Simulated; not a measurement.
# How long does CCSD(T) take for AlSiH4OBr?

AlSiH4OBr (SMILES [OH][Al]([SiH3])[Br]) has 8 atoms, and is taken here as neutral and with spin multiplicity 1. A run at the CCSD(T)/def2-TZVPP level (219 basis functions) needed 67 s, on 4 threads of an AMD EPYC 7B13 (Zen 3). Every run below took under five minutes.

Neighbour distances include: Al–Br 2.27 Å, Al–Si 2.43 Å, Al–O 1.69 Å, Si–H 1.49 Å. Single points, computed with an electronic-structure code. Each run used 4 threads of an AMD EPYC 7B13 (Zen 3).

| Method | Basis | Energy (hartree) | Correlation energy (hartree) | HOMO–LUMO gap (eV) | Dipole (D) | Wall time | Notes |
| --- | --- | --- | --- | --- | --- | --- | --- |
| LDA | def2-TZVPP (219 functions) | −3177.54692 | – | 4.76 | – | 0.95 s |  |
| revPBE-D4 | def2-TZVPP (219 functions) | −3183.53738 | – | 4.87 | – | 1.4 s |  |
| B97M-V | def2-TZVPP (219 functions) | −3183.26617 | – | 5.22 | – | 6.0 s |  |
| r²SCAN-D4 | def2-TZVPP (219 functions) | −3183.78198 | – | 5.31 | 0.76 | 3.2 s | also forces |
| HSE06-D4 | def2-TZVPP (219 functions) | −3183.26193 | – | 5.94 | – | 2.8 s |  |
| PBE0-D4 | def2-TZVPP (219 functions) | −3183.27403 | – | 6.70 | – | 2.6 s |  |
| ωB97X-V | def2-TZVPP (219 functions) | −3183.53809 | – | 10.88 | – | 5.5 s |  |
| PBE-QIDH | def2-TZVPP (219 functions) | −3182.77822 | – | – | – | 4.4 s | 20 frozen orbitals |
| MP2 | def2-QZVPP (406 functions) | −3181.78501 | −1.06820 | – | – | 14 s | 20 frozen orbitals |
| RPA@PBE | def2-TZVPP (219 functions) | −3181.75452 | −1.16424 | – | – | 3.3 s | 20 frozen orbitals |
| CCSD(T) | def2-TZVPP (219 functions) | −3181.42413 | −0.77624 | – | – | 67 s | 20 frozen orbitals |

With matching settings and hardware, PBE-QIDH/def2-TZVPP took about 3.1 times as long as revPBE-D4/def2-TZVPP, RPA@PBE/def2-TZVPP about 2.4 times and CCSD(T)/def2-TZVPP about 48 times. No ratio to revPBE-D4/def2-TZVPP is drawn for r²SCAN-D4/def2-TZVPP or MP2/def2-QZVPP, since the runs differ in settings.

The CCSD(T)/def2-TZVPP run was launched with `dft run in.yaml --threads 4 --pin off --events-out ev --progress --plain --max-ram 10444MiB`.

Times are wall-clock times, each measured once on a host shared with other jobs, which makes it rough. The program was a development build of December 2026, and later builds may differ in speed. Unless noted, its times include a search for a lower state from other starts. The results hold for the settings shown, and need not be converged.
